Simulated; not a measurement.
# Timings for W32SeS63: PBE, HSE06 and more

The system is a supercell of composition W32SeS63. A run at the HSE06 level (96 atoms, 1×1×1 shifted k mesh) took 29 s, on one NVIDIA H100 GPU and 4 threads of an AMD EPYC 7R13 (Zen 3), building on an earlier run. Every run below took under a minute.

Cell: 96 atoms, edges of 12.508, 12.508 and 12.165 Å, angles of 90°, 90° and 120°, 17.17 Å³ per atom. Single points with forces, run with an electronic-structure code. Settings: no spin polarisation. Each run used one NVIDIA H100 GPU and 4 threads of an AMD EPYC 7R13 (Zen 3).

| Method | Basis | k mesh | Gap (eV) | Largest force (eV/Å) | Wall time | Notes |
| --- | --- | --- | --- | --- | --- | --- |
| PBE | PAW (an earlier set), 420 eV | 2×2×2 shifted | 1.23 | 0.038 | 15 s | started from an earlier run; also populations and analysis of states |
| r²SCAN | PAW (an earlier set), 500 eV | 1×1×1 shifted | 1.60 | 0.393 | 4.3 s |  |
| HSE06 | PAW (an earlier set), 420 eV | 1×1×1 shifted | 2.04 | 0.609 | 29 s | started from an earlier run; also populations and analysis of states |

No ratio to PBE is drawn for r²SCAN or HSE06, since the runs differ in settings.

Each time is the wall time of a single run on a shared host, where other jobs can slow it. Other jobs may have used the GPU too. The times of the program are those of a development build of December 2026. Gaps lie between the cell's highest filled and lowest empty level on the k mesh. The results hold for the settings shown, and need not be converged.
